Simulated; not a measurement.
# What PBE and CCSDT(Q) cost for SiPH3

SiPH3 has 5 atoms, and is taken here as neutral and with spin multiplicity 5, which need not be its ground state. A run at the CCSDT(Q)/cc-pVTZ level (110 basis functions) took 37 s, on one NVIDIA H100 GPU and 2 threads of an AMD EPYC 7R13 (Zen 3). Every run below took under a minute.

Neighbour distances: Si–P 2.25 Å, Si–H 1.49 Å. Single points, computed with an electronic-structure code.

| Method | Basis | Energy (hartree) | Correlation energy (hartree) | Wall time | Hardware | Notes |
| --- | --- | --- | --- | --- | --- | --- |
| PBE | cc-pVTZ (110 functions) | −632.07406 | – | 4.9 s | 1 × NVIDIA H100 + 2 threads, AMD EPYC 7R13 (Zen 3) | unrestricted |
| r²SCAN | cc-pVTZ (110 functions) | −632.33353 | – | 7.0 s | 1 × NVIDIA H100 + 2 threads, AMD EPYC 7R13 (Zen 3) | unrestricted |
| HF | cc-pVTZ (110 functions) | −631.19957 | – | 3.5 s | 1 thread, AMD EPYC 7R13 (Zen 3) | unrestricted |
| B3LYP | cc-pVTZ (110 functions) | −632.42426 | – | 5.5 s | 1 × NVIDIA H100 + 2 threads, AMD EPYC 7R13 (Zen 3) | unrestricted |
| PBE0 | cc-pVTZ (110 functions) | −632.13240 | – | 3.4 s | 1 × NVIDIA H100 + 2 threads, AMD EPYC 7R13 (Zen 3) | unrestricted |
| ωB97M-V | cc-pVTZ (110 functions) | −632.32327 | – | 13 s | 1 × NVIDIA H100 + 2 threads, AMD EPYC 7R13 (Zen 3) | unrestricted |
| B2PLYP | cc-pVTZ (110 functions) | −632.13129 | – | 11 s | 1 × NVIDIA H100 + 2 threads, AMD EPYC 7R13 (Zen 3) | 10 frozen orbitals; unrestricted |
| MP2 | cc-pVDZ (51 functions) | −631.34403 | −0.17588 | 0.57 s | 1 thread, Arm Neoverse V1 | 10 frozen orbitals; unrestricted |
| RPA@PBE | cc-pVTZ (110 functions) | −631.63849 | −0.47008 | 22 s | 1 × NVIDIA H100 + 2 threads, AMD EPYC 7R13 (Zen 3) | 10 frozen orbitals; unrestricted |
| SC-NEVPT2(4,9) | def2-SVP (51 functions) | −631.13132 | – | 3.9 s | 1 thread, Arm Neoverse V1 | frozen core; restricted open-shell |
| CCSD(T) | cc-pVTZ (110 functions) | −631.47416 | −0.27457 | 9.0 s | 1 × NVIDIA H100 + 2 threads, AMD EPYC 7R13 (Zen 3) | 10 frozen orbitals; unrestricted |
| CCSDT(Q) | cc-pVTZ (110 functions) | −631.47660 | −0.27701 | 37 s | 1 × NVIDIA H100 + 2 threads, AMD EPYC 7R13 (Zen 3) | 10 frozen orbitals; unrestricted |
| CCSDTQ | STO-3G (21 functions) | −624.02237 | −0.05874 | 52 s | 1 thread, Arm Neoverse V1 | 10 frozen orbitals; unrestricted |

No ratio to PBE/cc-pVTZ is drawn for the higher levels, because of different hardware or settings or searches for a lower state. CCSDT(Q)/cc-pVTZ lies 2.44 millihartree below CCSD(T)/cc-pVTZ.

The CCSDT(Q)/cc-pVTZ run was launched with `dft run in.yaml --threads 2 --pin off --events-out ev --progress --plain --max-ram 24576MiB --backend cuda --devices 0, --max-vram 18GiB`.

Times are wall-clock times, each measured once on a host shared with other jobs, which makes it rough. Other jobs may have used the GPU too. The program was a development build of December 2026, and later builds may differ in speed. Unless noted, its times include a search for a lower state from other starts. Results belong to these settings; their convergence is not shown here.
